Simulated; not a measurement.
# Timings for C5H4ClN: r²SCAN, CCSD(T) and more

C5H4ClN (SMILES N#CC1=CCC1Cl) has 11 atoms, and is taken here as neutral and with spin multiplicity 1. A run at the CCSD(T)/def2-SVP level (122 basis functions) needed 19 s, on 2 threads of an Intel Xeon at 2.7 GHz. Every run below took under a minute.

Neighbour distances: C–Cl 1.79 Å, C–N 1.17 Å, C–C 1.36 to 1.56 Å, C–H 1.09 to 1.10 Å. Single points, run with an electronic-structure code. Hardware for each run: 2 threads of an Intel Xeon at 2.7 GHz.

| Method | Basis | Energy (hartree) | Correlation energy (hartree) | Wall time | Notes |
| --- | --- | --- | --- | --- | --- |
| MP2 | def2-TZVPP (284 functions) | −706.81505 | −1.16462 | 12 s | 11 frozen orbitals |
| CCSD(T) | def2-SVP (122 functions) | −706.23918 | −1.02403 | 19 s | 11 frozen orbitals |

No ratio is drawn from the two times, since the runs differ in settings.

Another geometry was used too. Neighbour distances: C–Cl 1.78 Å, C–N 1.15 Å, C–C 1.34 to 1.55 Å, C–H 1.07 to 1.09 Å. Single point, computed with an electronic-structure code. Settings: def2-SVP (122 functions); no search from other starts. r²SCAN-D4 took 2.1 s on 2 threads of an Intel Xeon at 2.7 GHz. Result: energy −707.31311 hartree.

The CCSD(T)/def2-SVP run was launched with `dft run input.yaml --threads 2 --pin off --max-ram 4350MiB --events-out events.jsonl --progress --plain --runs-dir runs`.

Times are wall-clock times, each measured once on a host shared with other jobs, which makes it rough. The times of the program are those of a development build of December 2026. Unless noted, its times include a search for a lower state from other starts. The results hold for the settings shown, and need not be converged.
